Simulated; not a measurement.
# Timings for Si2H3I: PBE, CCSD(T) and more

Si2H3I (SMILES [SiH2]=[SiH]I) has 6 atoms, and is taken here as neutral and with spin multiplicity 1. A run at the CCSD(T)/def2-TZVPP level (176 basis functions) took 58 s, on 2 threads of an Arm Neoverse V1.

Neighbour distances: Si–I 2.42 Å, Si–Si 2.17 Å, Si–H 1.48 to 1.49 Å. Single points, run with an electronic-structure code. Settings: def2-TZVPP (176 functions); core potential. Each run used 2 threads of an Arm Neoverse V1.

| Method | Energy (hartree) | Correlation energy (hartree) | HOMO–LUMO gap (eV) | Wall time | Notes |
| --- | --- | --- | --- | --- | --- |
| PBE-D4 | −878.18696 | – | – | 2.1 s |  |
| r²SCAN-D4 | −878.55437 | – | – | 4.5 s |  |
| B3LYP-D4 | −878.63942 | – | – | 2.9 s |  |
| PBE0-D4 | −878.26401 | – | 3.68 | 2.9 s |  |
| ωB97M-V | −878.41812 | – | – | 11 s |  |
| CCSD(T) | −877.02202 | −0.76444 | – | 58 s | 14 frozen orbitals |

With matching settings and hardware, r²SCAN-D4 took about 2.1 times as long as PBE-D4, ωB97M-V about 5.1 times and CCSD(T) about 27 times.

The CCSD(T) run was launched with `dft run in.yaml --threads 2 --pin off --events-out ev --progress --plain --max-ram 4352MiB`.

Times are wall-clock times, each measured once on a host shared with other jobs, which makes it rough. The program was a development build of December 2026, and later builds may differ in speed. Unless noted, its times include a search for a lower state from other starts. Results belong to these settings; their convergence is not shown here.
